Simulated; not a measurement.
The cost of calculations on Be2O3

Be2O3 has 5 atoms, and is taken here as neutral and with spin multiplicity 1. A run at the CCSD(T)/def2-TZVPP level (131 basis functions) needed 4.3 s, on 4 threads of an Arm Neoverse V1, building on an earlier run. Every run below took under ten seconds.

Neighbour distances: O–O 1.53 Å, Be–O 1.46 to 1.50 Å, Be–Be 1.96 Å. Single points, computed with an electronic-structure code. Settings: no search from other starts; started from an earlier run. Each run used 4 threads of an Arm Neoverse V1.

Method      Basis                       Energy (hartree)  Correlation energy (hartree)  HOMO–LUMO gap (eV)  Dipole (D)  Wall time  Notes
PBE-D4      def2-TZVP (131 functions)   −255.03513        –                             2.74                2.15        0.80 s     also forces
r²SCAN-D4   def2-TZVP (131 functions)   −255.19425        –                             3.44                –           1.3 s
PBE0-D4     def2-TZVP (131 functions)   −255.02509        –                             5.42                –           0.85 s
r²SCANh-D4  def2-TZVP (131 functions)   −255.17527        –                             4.45                –           1.4 s
ωB97X-V     def2-TZVP (131 functions)   −255.22929        –                             9.71                –           2.4 s
PBE-QIDH    def2-TZVP (131 functions)   −254.99442        –                             –                   –           1.2 s      3 frozen orbitals
MP2         def2-TZVP (131 functions)   −254.84141        −0.84245                      –                   –           0.60 s     3 frozen orbitals
RPA@PBE     def2-TZVP (131 functions)   −255.24010        −1.29388                      –                   –           1.3 s      3 frozen orbitals
CCSD(T)     def2-TZVPP (131 functions)  −254.87861        −0.87965                      –                   –           4.3 s      3 frozen orbitals

No ratio to PBE-D4/def2-TZVP is drawn for the higher levels, since the runs differ in settings.

The CCSD(T)/def2-TZVPP run was launched with:
    dft run in.yaml --threads 4 --pin off --events-out ev --progress --plain --max-ram 3916MiB

Times are wall-clock times, each measured once on a shared host, where other jobs can slow it. The program was a development build of December 2026, and later builds may differ in speed. The results hold for the settings shown, and need not be converged.
